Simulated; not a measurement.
# C3H2FO: results and run times by method

C3H2FO has 7 atoms, and is taken here with a charge of −1 and with spin multiplicity 1. A run at the r²SCAN-D4/def2-SVPD level (122 basis functions) took 3.3 s, on 2 threads of an Intel Xeon at 2.5 GHz (Skylake/Cascade Lake).

Neighbour distances: C–O 1.24 Å, C–C 1.20 to 1.47 Å, C–H 1.05 to 1.13 Å. No bond of normal length joins C3H2O and F, which come within 1.70 Å. Single points, run with an electronic-structure code. Hardware for each run: 2 threads of an Intel Xeon at 2.5 GHz (Skylake/Cascade Lake).

| Method | Basis | Energy (hartree) | HOMO–LUMO gap (eV) | Wall time | Notes |
| --- | --- | --- | --- | --- | --- |
| r²SCAN-D4 | def2-SVPD (122 functions) | −290.18964 | 4.42 | 3.3 s | no search from other starts |
| HF | STO-3G (27 functions) | −284.90284 | – | 0.33 s |  |

No ratio is drawn from the two times, since the runs differ in settings.

The r²SCAN-D4/def2-SVPD run was launched with `dft run input.yaml --threads 2 --pin off --max-ram 4350MiB --events-out events.jsonl --progress --plain --runs-dir runs`.

Times are wall-clock times, each measured once on a shared host, where other jobs can slow it. The times of the program are those of a development build of December 2026. Unless noted, its times include a search for a lower state from other starts. The results hold for the settings shown, and need not be converged.
